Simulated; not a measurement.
# Si2H3Cl2: results and run times by method

Si2H3Cl2 (SMILES [SiH2][SiH](Cl)Cl) has 7 atoms, and is taken here as neutral and with spin multiplicity 2. A run at the CCSD(T)/def2-TZVPP level (210 basis functions) finished in 2.7 min, on 4 threads of an Arm Neoverse V2. Every run below took under five minutes.

Neighbour distances: Si–Cl 2.05 Å, Si–Si 2.32 Å, Si–H 1.48 to 1.49 Å. Single points, run with an electronic-structure code. Settings: unrestricted. Hardware for each run: 4 threads of an Arm Neoverse V2.

| Method | Basis | Energy (hartree) | Correlation energy (hartree) | Dipole (D) | Wall time | Notes |
| --- | --- | --- | --- | --- | --- | --- |
| LDA | def2-TZVPP (210 functions) | −1495.97295 | – | – | 1.4 s |  |
| revPBE-D4 | def2-TZVPP (210 functions) | −1501.01973 | – | – | 2.5 s |  |
| B97M-V | def2-TZVPP (210 functions) | −1500.90342 | – | – | 11 s |  |
| r²SCAN-D4 | def2-TZVPP (210 functions) | −1501.18035 | – | 1.41 | 6.5 s | also forces |
| HSE06-D4 | def2-TZVPP (210 functions) | −1500.72140 | – | – | 4.5 s |  |
| PBE0-D4 | def2-TZVPP (210 functions) | −1500.75045 | – | – | 4.2 s |  |
| r²SCAN0-D4 | def2-TZVPP (210 functions) | −1501.16776 | – | – | 7.5 s |  |
| PBE-QIDH | def2-TZVPP (210 functions) | −1500.40420 | – | – | 4.9 s | 20 frozen orbitals |
| MP2 | def2-QZVPP (370 functions) | −1499.42406 | −0.65447 | – | 16 s | 20 frozen orbitals |
| RPA@PBE | def2-TZVPP (210 functions) | −1499.72535 | −1.05637 | – | 4.2 s | 20 frozen orbitals |
| CCSD(T) | def2-TZVPP (210 functions) | −1499.41286 | −0.68650 | – | 2.7 min | 20 frozen orbitals |

No ratio to LDA/def2-TZVPP is drawn for the higher levels, because of different settings or searches for a lower state.

The CCSD(T)/def2-TZVPP run was launched with `dft run in.yaml --threads 4 --pin off --events-out ev --progress --plain --max-ram 10444MiB`.

Each time is the wall time of a single run on a host shared with other jobs, which makes it rough. The program was a development build of December 2026, and later builds may differ in speed. Unless noted, its times include a search for a lower state from other starts. Results belong to these settings; their convergence is not shown here.
